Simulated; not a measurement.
# C3H5F2N: results and run times by method

C3H5F2N (SMILES N=C(CF)CF) has 11 atoms, and is taken here as neutral and with spin multiplicity 1. A run at the CCSD(T)/def2-TZVPP level (256 basis functions) needed 4.5 min, on 4 threads of an Arm Neoverse V1.

Neighbour distances include: C–F 1.37 to 1.38 Å, C–N 1.26 Å, C–C 1.50 Å, N–H 1.02 Å. Single points, run with an electronic-structure code. Hardware for each run: 4 threads of an Arm Neoverse V1.

| Method | Basis | Energy (hartree) | Correlation energy (hartree) | HOMO–LUMO gap (eV) | Dipole (D) | Wall time | Notes |
| --- | --- | --- | --- | --- | --- | --- | --- |
| PBE-D4 | def2-TZVPP (256 functions) | −371.49271 | – | 4.85 | 1.29 | 2.7 s | also forces |
| r²SCAN-D4 | def2-TZVPP (256 functions) | −371.71115 | – | 5.40 | 1.33 | 6.0 s | also forces |
| PBE0-D4 | def2-TZVPP (256 functions) | −371.50384 | – | 7.52 | – | 2.8 s |  |
| ωB97M-V | def2-TZVPP (256 functions) | −371.77350 | – | 12.16 | 1.32 | 12 s | also forces |
| ωB97X-V | def2-TZVPP (256 functions) | −371.77620 | – | 12.35 | – | 8.5 s |  |
| B2PLYP | def2-TZVPP (256 functions) | −371.63937 | – | – | – | 6.0 s | 6 frozen orbitals |
| MP2 | def2-QZVPP (492 functions) | −371.26925 | −1.28292 | – | – | 40 s | 6 frozen orbitals |
| CCSD(T) | def2-TZVPP (256 functions) | −371.23342 | −1.26340 | – | – | 4.5 min | 6 frozen orbitals |

On like hardware and at like settings, ωB97M-V/def2-TZVPP took about 4.2 times as long as PBE-D4/def2-TZVPP. No ratio to PBE-D4/def2-TZVPP is drawn for the other higher levels, because of different settings or possibly different loads on the hosts.

The CCSD(T)/def2-TZVPP run was launched with `dft run in.yaml --threads 4 --pin off --events-out ev --progress --plain --max-ram 10444MiB`.

Each time is the wall time of a single run on a shared host, where other jobs can slow it. The times of the program are those of a development build of December 2026. Unless noted, its times include a search for a lower state from other starts. The results hold for the settings shown, and need not be converged.
